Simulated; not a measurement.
# AlSn7O15 at 2 levels of theory: results, times and hardware

The system is a supercell of composition AlSn7O15. A run at the B3LYP level (23 atoms, 1×1×1 shifted k mesh) finished in 30 s, on 8 threads of an Arm Neoverse V2, building on an earlier run.

Cell: 23 atoms, edges of 6.827, 6.827 and 6.476 Å, angles of 90°, 13.12 Å³ per atom. Single points with forces, run with an electronic-structure code. Settings: plane waves to 420 eV with PAW (an earlier set); a 1×1×1 shifted k mesh; spin-polarised; total moment held. Each one ran with 8 threads of an Arm Neoverse V2.

| Method | Gap (eV) | Largest force (eV/Å) | Net moment (μB) | Wall time | Notes |
| --- | --- | --- | --- | --- | --- |
| PBE | 0.56 | 2.659 | 1.00 | 3.2 s |  |
| B3LYP | 1.81 | 3.182 | 1.00 | 30 s | started from an earlier run |

No cost ratio is given, since the runs differ in settings. From PBE to B3LYP the gap goes from 0.56 to 1.81 eV. At one k point in this cell, the results of B3LYP may be off. The forces show that the atoms are well away from equilibrium.

The B3LYP run was launched with `dft run input.yaml --threads 8 --pin off --max-ram 18841MiB --backend cpu --events-out ev --progress --plain --runs-dir out`.

Each time is the wall time of a single run on a host shared with other jobs, which makes it rough. The program was a development build of December 2026, and later builds may differ in speed. With spin, its times can include a search for a lower state. Gaps lie between the cell's highest filled and lowest empty level on the k mesh. The 1×1×1 mesh is coarse, and a denser one would cost more. The results hold for the settings shown, and need not be converged.
